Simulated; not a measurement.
# The cost of calculations on ZrCrAu2O3

The system is a crystal of composition ZrCrAu2O3. A run at the r²SCAN level (7 atoms, 8×8×4 k mesh) took 4.8 min, on 1 thread of an Arm Neoverse V1. Every run below took under five minutes.

Cell: 7 atoms, space group P4mm, edges of 3.867, 3.867 and 8.073 Å, angles of 90°, 17.24 Å³ per atom. Single points with forces, stress and populations, run with an electronic-structure code. Settings: spin-polarised.

| Method | Basis | k mesh | Gap (eV) | Pressure (GPa) | Largest force (eV/Å) | Net moment (μB) | Wall time | Hardware |
| --- | --- | --- | --- | --- | --- | --- | --- | --- |
| PBE | PAW, 420 eV | 6×6×4 | none | 0.1 | 0.078 | 3.51 | 22 s | 4 threads, Arm Neoverse V1 |
| r²SCAN | PAW, 500 eV | 8×8×4 | none | −2.1 | 0.400 | 3.63 | 4.8 min | 1 thread, Arm Neoverse V1 |

No ratio is drawn from the two times, since the runs differ in hardware and settings.

The r²SCAN run was launched with `dft run input.yaml --threads 1 --pin off --max-ram 2560MiB --backend cpu --events-out ev --progress --plain --runs-dir out`.

Times are wall-clock times, each measured once on a host shared with other jobs, which makes it rough. The program was a development build of December 2026, and later builds may differ in speed. With spin, its times can include a search for a lower state. Some runs may not have reached the lowest state. Results belong to these settings; their convergence is not shown here.
